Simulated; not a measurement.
# Mo23S49: results and run times by method

The system is a supercell of composition Mo23S49 with a charge of +1 per cell. A run at the HSE06 level (72 atoms, 1×1×1 shifted k mesh) finished in 1.7 min, on one NVIDIA H100 GPU and 4 threads of an AMD EPYC 7R13 (Zen 3), building on an earlier run. Every run below took under five minutes.

Cell: 72 atoms, edges of 10.816, 10.816 and 12.083 Å, angles of 90°, 90° and 120°, 17.00 Å³ per atom. Single points with forces, run with an electronic-structure code. Settings: spin-polarised; total moment held. Each run used one NVIDIA H100 GPU and 4 threads of an AMD EPYC 7R13 (Zen 3).
- PBE (plane waves to 420 eV with PAW (an earlier set); 2×2×2 shifted mesh; started from an earlier run; also populations, field gradients and analysis of states): 33 s; no gap, largest force 0.284 eV/Å, net moment 1.00 μB
- r²SCAN (plane waves to 500 eV with PAW (an earlier set); 1×1×1 shifted mesh): 25 s; gap 0.20 eV, largest force 0.223 eV/Å, net moment 1.00 μB
- HSE06 (plane waves to 420 eV with PAW (an earlier set); 1×1×1 shifted mesh; started from an earlier run; also populations, field gradients and analysis of states): 1.7 min; largest force 0.586 eV/Å

No ratio to PBE is drawn for r²SCAN or HSE06, since the runs differ in settings. At one k point in this cell, the results of HSE06 may be off.

Each time is the wall time of a single run on a host shared with other jobs, which makes it rough. Other jobs may have used the GPU too. The times of the program are those of a development build of December 2026. With spin, its times can include a search for a lower state. Gaps lie between the cell's highest filled and lowest empty level on the k mesh. The results hold for the settings shown, and need not be converged.
